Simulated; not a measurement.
# What HF and r²SCAN cost for C6H8Cl2

C6H8Cl2 (SMILES C=C(C)CC=C(Cl)Cl) has 16 atoms, and is taken here as neutral and with spin multiplicity 1. A run at the r²SCAN-D4/def2-SVP level (160 basis functions) needed 2.1 s, on 4 threads of an Arm Neoverse V2.

Neighbour distances: C–Cl 1.72 to 1.73 Å, C–C 1.32 to 1.51 Å, C–H 1.08 to 1.09 Å. Single points, computed with an electronic-structure code. Each one ran with 4 threads of an Arm Neoverse V2.

| Method | Basis | Energy (hartree) | Wall time | Notes |
| --- | --- | --- | --- | --- |
| r²SCAN-D4 | def2-SVP (160 functions) | −1153.15025 | 2.1 s | no search from other starts |
| HF | STO-3G (56 functions) | −1138.17404 | 0.22 s |  |

No ratio is drawn from the two times, since the runs differ in settings.

The r²SCAN-D4/def2-SVP run was launched with `dft run input.yaml --threads 4 --pin off --max-ram 7830MiB --events-out events.jsonl --progress --plain --runs-dir runs`.

Each time is the wall time of a single run on a host shared with other jobs, which makes it rough. The times of the program are those of a development build of December 2026. Unless noted, its times include a search for a lower state from other starts. The results hold for the settings shown, and need not be converged.
